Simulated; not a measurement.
# Timings for CH4ClSi: PBE, CCSD(T) and more

CH4ClSi has 7 atoms, and is taken here with a charge of −1 and with spin multiplicity 1. A run at the CCSD(T)/def2-TZVPPD level (204 basis functions) finished in 1.9 min, on 2 threads of an Arm Neoverse V1. Every run below took under five minutes.

Neighbour distances: Si–Cl 2.37 Å, C–Cl 1.54 Å, Cl–H 1.53 Å, Si–H 1.53 to 1.54 Å. No bond of normal length joins CH3ClSi and H, which come within 1.88 Å. Single points, run with an electronic-structure code. Settings: def2-TZVPPD (204 functions). Each one ran with 2 threads of an Arm Neoverse V1.

| Method | Energy (hartree) | Correlation energy (hartree) | HOMO–LUMO gap (eV) | Wall time | Notes |
| --- | --- | --- | --- | --- | --- |
| PBE-D4 | −789.50632 | – | – | 4.0 s |  |
| r²SCAN-D4 | −789.79275 | – | – | 6.0 s |  |
| B3LYP-D4 | −789.92478 | – | – | 5.5 s |  |
| PBE0-D4 | −789.54323 | – | 2.92 | 5.5 s |  |
| ωB97M-V | −789.77659 | – | – | 16 s |  |
| CCSD(T) | −788.84430 | −0.65428 | – | 1.9 min | 11 frozen orbitals |

With matching settings and hardware, r²SCAN-D4 took about 1.5 times as long as PBE-D4, ωB97M-V about 3.9 times and CCSD(T) about 28 times. The T1 diagnostic reaches 0.057, so coupled cluster is less dependable here than usual.

The CCSD(T) run was launched with `dft run in.yaml --threads 2 --pin off --events-out ev --progress --plain --max-ram 4352MiB`.

Each time is the wall time of a single run on a shared host, where other jobs can slow it. The program was a development build of December 2026, and later builds may differ in speed. Unless noted, its times include a search for a lower state from other starts. Results belong to these settings; their convergence is not shown here.
